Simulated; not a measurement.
What BLYP and CCSD(T) cost for C4H10SeZn

C4H10SeZn (SMILES [CH3][Zn][Se]C(C)C) has 16 atoms, and is taken here as neutral and with spin multiplicity 1. A run at the CCSD(T)/def2-TZVPP level (376 basis functions) needed 11 s, on one NVIDIA H100 GPU and 2 threads of an AMD EPYC 7R13 (Zen 3). Every run below took under a minute.

Neighbour distances include: Zn–Se 2.30 Å, C–Se 1.99 Å, Zn–C 1.94 Å, C–C 1.51 Å. Single points, run with an electronic-structure code. Each run used one NVIDIA H100 GPU and 2 threads of an AMD EPYC 7R13 (Zen 3).

Method     Basis                       Energy (hartree)  Correlation energy (hartree)  HOMO–LUMO gap (eV)  Dipole (D)  Wall time  Notes
BLYP-D4    def2-TZVPP (376 functions)  −4339.54170       –                             3.65                –           1.9 s
revPBE-D4  def2-TZVPP (376 functions)  −4339.16304       –                             3.79                –           1.9 s
B97M-V     def2-TZVPP (376 functions)  −4338.70357       –                             4.10                –           2.7 s
r²SCAN-D4  def2-TZVPP (376 functions)  −4339.37203       –                             4.19                1.76        2.5 s      also forces
BHLYP-D4   def2-TZVPP (376 functions)  −4339.34773       –                             7.27                –           1.8 s
HSE06-D4   def2-TZVPP (376 functions)  −4338.76463       –                             4.83                –           2.4 s
PBE0-D4    def2-TZVPP (376 functions)  −4338.77420       –                             5.59                –           1.7 s
B2PLYP     def2-TZVPP (376 functions)  −4338.67798       –                             –                   –           2.7 s      22 frozen orbitals
MP2        def2-QZVPP (717 functions)  −4337.00770       −1.88237                      –                   –           7.0 s      22 frozen orbitals
CCSD(T)    def2-TZVPP (376 functions)  −4336.58342       −1.55417                      –                   –           11 s       22 frozen orbitals

No ratio to BLYP-D4/def2-TZVPP is drawn for the higher levels, because of different settings or a GPU on a shared host.

The CCSD(T)/def2-TZVPP run was launched with:
    dft run in.yaml --threads 2 --pin off --events-out ev --progress --plain --max-ram 20480MiB --backend cuda --devices 0, --max-vram 18GiB

Times are wall-clock times, each measured once on a host shared with other jobs, which makes it rough. Other jobs may have used the GPU too. The times of the program are those of a development build of December 2026. Unless noted, its times include a search for a lower state from other starts. The results hold for the settings shown, and need not be converged.
